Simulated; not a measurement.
# C3HSn at 4 levels of theory: results, times and hardware

C3HSn (SMILES [Sn]=[C]1[C]=C1) has 5 atoms, and is taken here as neutral and with spin multiplicity 2. A run at the CCSD(T)/def2-SVP level (73 basis functions) finished in 51 s, on 1 thread of an AMD EPYC (Zen 3). Every run below took under five minutes.

Neighbour distances: Sn–C 2.12 Å, C–C 1.37 to 1.47 Å, C–H 1.09 Å. Single points, computed with an electronic-structure code. Settings: unrestricted; core potential. Each run used 1 thread of an AMD EPYC (Zen 3).

| Method | Basis | Energy (hartree) | Correlation energy (hartree) | Dipole (D) | Wall time | Notes |
| --- | --- | --- | --- | --- | --- | --- |
| PBE0 | def2-TZVPD (176 functions) | −328.94888 | – | 3.89 | 21 s | also forces |
| MP2 | def2-TZVPP (157 functions) | −328.13832 | −0.70935 | – | 71 s | 7 frozen orbitals |
| CCSD(T) | def2-SVP (73 functions) | −327.76787 | −0.47560 | – | 51 s | 7 frozen orbitals |

No ratio to PBE0/def2-TZVPD is drawn for MP2/def2-TZVPP or CCSD(T)/def2-SVP, since the runs differ in settings.

Another geometry was used too. Neighbour distances: Sn–C 2.06 Å, C–C 1.37 to 1.49 Å, C–H 1.07 Å. Single point, computed with an electronic-structure code. Settings: def2-SVP (73 functions); unrestricted; no search from other starts; core potential. r²SCAN-D4 took 7.5 s on 1 thread of an AMD EPYC (Zen 3). Result: energy −328.95874 hartree.

The CCSD(T)/def2-SVP run was launched with `dft run input.yaml --threads 1 --pin off --max-ram 2610MiB --events-out events.jsonl --progress --plain --runs-dir runs`.

Each time is the wall time of a single run on a shared host, where other jobs can slow it. The times of the program are those of a development build of December 2026. Unless noted, its times include a search for a lower state from other starts. The results hold for the settings shown, and need not be converged.
